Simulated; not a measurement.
# Timings for Ga2Te3: PBE, PBE0 and more

Ga2Te3 has 5 atoms, and is taken here with a charge of −1 and with spin multiplicity 2. A run at the PBE0-D4/def2-TZVPD level (285 basis functions) needed 21 s, on 4 threads of an AMD EPYC 7B13 (Zen 3). Every run below took under a minute.

Neighbour distances: Te–Te 2.98 Å, Ga–Te 2.44 to 2.78 Å, Ga–Ga 3.04 Å. Single points, computed with an electronic-structure code. Settings: def2-TZVPD (285 functions); unrestricted; no search from other starts; core potential. Hardware for each run: 4 threads of an AMD EPYC 7B13 (Zen 3).

| Method | Energy (hartree) | Wall time | Notes |
| --- | --- | --- | --- |
| PBE-D4 | −4653.45768 | 9.5 s | started from an earlier run |
| r²SCAN-D4 | −4654.33582 | 18 s | started from an earlier run |
| PBE0-D4 | −4653.57969 | 21 s |  |

No ratio to PBE-D4 is drawn for r²SCAN-D4 or PBE0-D4, because of different settings or a start from an earlier run. The highest filled level lies above zero in at least one run, where the extra charge is then held only by the finite basis.

The PBE0-D4 run was launched with `dft run in.yaml --threads 4 --pin off --events-out ev --progress --plain --max-ram 4787MiB`.

Each time is the wall time of a single run on a shared host, where other jobs can slow it. The times of the program are those of a development build of December 2026. Results belong to these settings; their convergence is not shown here.
